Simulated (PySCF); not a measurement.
# Timings for SiH2OI4: PBE, CCSD(T) and more

SiH2OI4 has 8 atoms, and is taken here as neutral and with spin multiplicity 1. A run at the CCSD(T)/def2-SVP level (146 basis functions) finished in 9.2 min in PySCF, on 2 threads of an Intel Xeon Platinum 8488C (Sapphire Rapids). Every run below took under ten minutes.

Neighbour distances: Si–I 2.42 to 2.44 Å, O–H 0.96 Å. No bond of normal length joins SiI4 and H2O, which come within 3.05 Å. Single points, computed with PySCF 2.14.0. Settings: density fitting; core potential. Each one ran with 2 threads of an Intel Xeon Platinum 8488C (Sapphire Rapids).

| Method | Basis | Energy (hartree) | Correlation energy (hartree) | HOMO–LUMO gap (eV) | Dipole (D) | Wall time | Notes |
| --- | --- | --- | --- | --- | --- | --- | --- |
| PBE-D4 | def2-TZVPP (301 functions) | −1556.71323 | – | 3.16 | 1.95 | 50 s |  |
| SVWN5 | def2-TZVPP (301 functions) | −1553.66108 | – | 3.08 | 2.03 | 37 s |  |
| r²SCAN-D4 | def2-TZVPP (301 functions) | −1557.37833 | – | 3.64 | 1.96 | 68 s |  |
| B3LYP-D4 | def2-TZVPP (301 functions) | −1557.38845 | – | 4.57 | 1.98 | 35 s |  |
| PBE0-D4 | def2-TZVPP (301 functions) | −1556.84088 | – | 5.04 | 1.99 | 34 s |  |
| ωB97M-V | def2-TZVPP (301 functions) | −1556.86154 | – | 8.89 | 1.96 | 3.2 min |  |
| PBE-QIDH | def2-TZVPP (301 functions) | −1556.12536 | – | – | – | 44 s | 22 frozen orbitals |
| MP2 | def2-TZVPP (301 functions) | −1554.17996 | −2.37113 | – | – | 18 s | 22 frozen orbitals |
| CCSD(T) | def2-SVP (146 functions) | −1552.38726 | −0.82628 | – | – | 9.2 min | 22 frozen orbitals |

With matching settings and hardware, ωB97M-V/def2-TZVPP took about 3.8 times as long as PBE-D4/def2-TZVPP, PBE-QIDH/def2-TZVPP about 0.87 times and MP2/def2-TZVPP about 0.36 times. A ratio under one can come from fewer iterations or a quieter host. No ratio to PBE-D4/def2-TZVPP is drawn for CCSD(T)/def2-SVP, since the runs differ in settings.

The CCSD(T)/def2-SVP run was launched with `python input.py`.

Each time is the wall time of a single run on a host shared with other jobs, which makes it rough. Results belong to these settings; their convergence is not shown here.
